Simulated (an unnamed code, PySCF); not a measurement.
# How long does CCSD(T) take for H2Cl?

H2Cl has 3 atoms, and is taken here with a charge of +1 and with spin multiplicity 1. A run at the CCSD(T)/def2-QZVPP level (130 basis functions) needed 3.5 s in the unnamed code, on 1 thread of an Arm Neoverse V1.

Neighbour distances: Cl–H 1.31 Å. The geometry need not be a minimum. Single points, run with the unnamed code. Each one ran with 1 thread of an Arm Neoverse V1.

| Method | Basis | Energy (hartree) | Correlation energy (hartree) | HOMO–LUMO gap (eV) | Wall time | Notes |
| --- | --- | --- | --- | --- | --- | --- |
| PBE | cc-pVDZ (28 functions) | −460.83442 | – | 8.32 | 0.33 s |  |
| r²SCAN | cc-pVDZ (28 functions) | −460.99302 | – | – | 0.81 s |  |
| HF | pcseg-2 (62 functions) | −460.31878 | – | 18.44 | 0.15 s | density fitting; also forces |
| HSE06 | cc-pVDZ (28 functions) | −460.86546 | – | – | 0.42 s |  |
| PBE0 | cc-pVDZ (28 functions) | −460.87333 | – | 11.07 | 0.33 s |  |
| ωB97M-V | cc-pVDZ (28 functions) | −460.99282 | – | 15.63 | 1.2 s |  |
| B2PLYP | cc-pVDZ (28 functions) | −460.87700 | – | – | 0.45 s | 5 frozen orbitals |
| MP2 | def2-TZVP (49 functions) | −460.51220 | −0.19539 | – | 0.21 s | 5 frozen orbitals |
| RPA@PBE | cc-pVDZ (28 functions) | −460.55998 | −0.26178 | – | 0.42 s | 5 frozen orbitals |
| FIC-NEVPT4(SD)(2,4) | cc-pVDZ (28 functions) | −460.48473 | – | – | 0.72 s |  |
| SC-NEVPT2(2,2) | cc-pVDZ (28 functions) | −460.45803 | – | – | 0.45 s | frozen core |
| CCSD(T) | cc-pVDZ (28 functions) | −460.48050 | −0.17573 | – | 0.21 s | 5 frozen orbitals |
| CCSD(T) | def2-QZVPP (130 functions) | −460.58577 | −0.25391 | – | 3.5 s | 5 frozen orbitals |
| BCCD(T) | cc-pVDZ (28 functions) | −460.48050 | −0.17572 | – | 0.30 s | 5 frozen orbitals |
| CCSDT | def2-mTZVP (28 functions) | −460.46527 | −0.16713 | – | 0.48 s | 5 frozen orbitals |
| CCSDT(Q) | cc-pVDZ (28 functions) | −460.48109 | −0.17632 | – | 0.93 s | 5 frozen orbitals |
| CCSDTQ | cc-pVDZ (28 functions) | −460.48110 | −0.17633 | – | 9.5 s | 5 frozen orbitals |
| full CI | cc-pVDZ (28 functions) | −460.48111 | – | – | 76 s | 5 frozen orbitals |

At the same numerical settings on the same kind of machine, CCSDTQ/cc-pVDZ took about 8.1 times as long as ωB97M-V/cc-pVDZ, and full CI/cc-pVDZ about 65 times. No ratio to ωB97M-V/cc-pVDZ is drawn for the other higher levels, because of different settings or a very short run. CCSDTQ/cc-pVDZ lies 0.60 millihartree below CCSD(T)/cc-pVDZ.

Neighbour distances at the start: Cl–H 1.31 Å. Geometry optimisations, computed with the unnamed code.

| Method | Basis | Energy (hartree) | Correlation energy (hartree) | Wall time | Hardware | Notes |
| --- | --- | --- | --- | --- | --- | --- |
| PBE-D4 | def2-TZVPP (70 functions) | −460.85118 | – | 1.6 s | 1 thread, Intel Xeon 6975P-C (Granite Rapids) |  |
| r²SCAN-D4 | def2-TZVPP (70 functions) | −461.00811 | – | 2.2 s | 1 thread, Intel Xeon 6975P-C (Granite Rapids) |  |
| B3LYP-D4 | def2-TZVPP (70 functions) | −461.05817 | – | 1.4 s | 1 thread, Intel Xeon 6975P-C (Granite Rapids) |  |
| B2PLYP | def2-TZVPP (70 functions) | −460.90807 | – | 3.5 s | 1 thread, Intel Xeon 6975P-C (Granite Rapids) | 5 frozen orbitals |
| MP2 | def2-TZVPP (70 functions) | −460.52337 | −0.20452 | 3.5 s | 1 thread, Intel Xeon Platinum 8259CL (Cascade Lake) | 5 frozen orbitals |
| CCSD(T) | cc-pV(T+d)Z | −460.56317 | −0.23574 | 18 s | 2 threads, Intel Xeon at 2.5 GHz (Skylake/Cascade Lake) | 5 frozen orbitals |

No ratio to PBE-D4/def2-TZVPP is drawn for the higher levels, because of different hardware or settings or possibly different numbers of steps.

Another geometry was used too. Neighbour distances: Cl–H 1.32 Å. Single points, run with PySCF 2.14.0 (with in-house routines).

| Method | Basis | Energy (hartree) | Correlation energy (hartree) | HOMO–LUMO gap (eV) | Hardware | Notes |
| --- | --- | --- | --- | --- | --- | --- |
| PBE-D3(BJ) | def2-TZVP (49 functions) | −460.84990 | – | 7.93 | 1 thread, Intel Xeon 6975P-C (Granite Rapids) | density fitting |
| r²SCAN-D3(BJ) | def2-TZVP (49 functions) | −461.00640 | – | 8.67 | 1 thread, Intel Xeon 6975P-C (Granite Rapids) | density fitting |
| HF | aug-cc-pVTZ (96 functions) | −460.32539 | – | 18.06 | 1 thread, Arm Neoverse V1 | density fitting |
| HSE06 | def2-TZVP (49 functions) | −460.90431 | – | 9.88 | 1 thread, Intel Xeon 6975P-C (Granite Rapids) | density fitting |
| MP2 | aug-cc-pVTZ (96 functions) | −460.53309 | −0.20768 | – | 1 thread, Arm Neoverse V1 | 5 frozen orbitals |
| CCSD(T) | aug-cc-pVTZ (96 functions) | −460.56397 | −0.23855 | – | 1 thread, Arm Neoverse V1 | 5 frozen orbitals |

No ratio to PBE-D3(BJ)/def2-TZVP is drawn for the higher levels, because of different hardware or settings or a very short run. MP2/aug-cc-pVTZ gives 87 % of the correlation energy of CCSD(T)/aug-cc-pVTZ.

The CCSD(T)/def2-QZVPP run was launched with `dft run in.yaml --threads 1 --pin off --events-out ev --progress --plain --max-ram 2393MiB`.

Each time is the wall time of a single run on a host shared with other jobs, which makes it rough. The unnamed code was a development build of December 2026, and later builds may differ in speed. Unless noted, its times include a search for a lower state from other starts. Results belong to these settings; their convergence is not shown here.
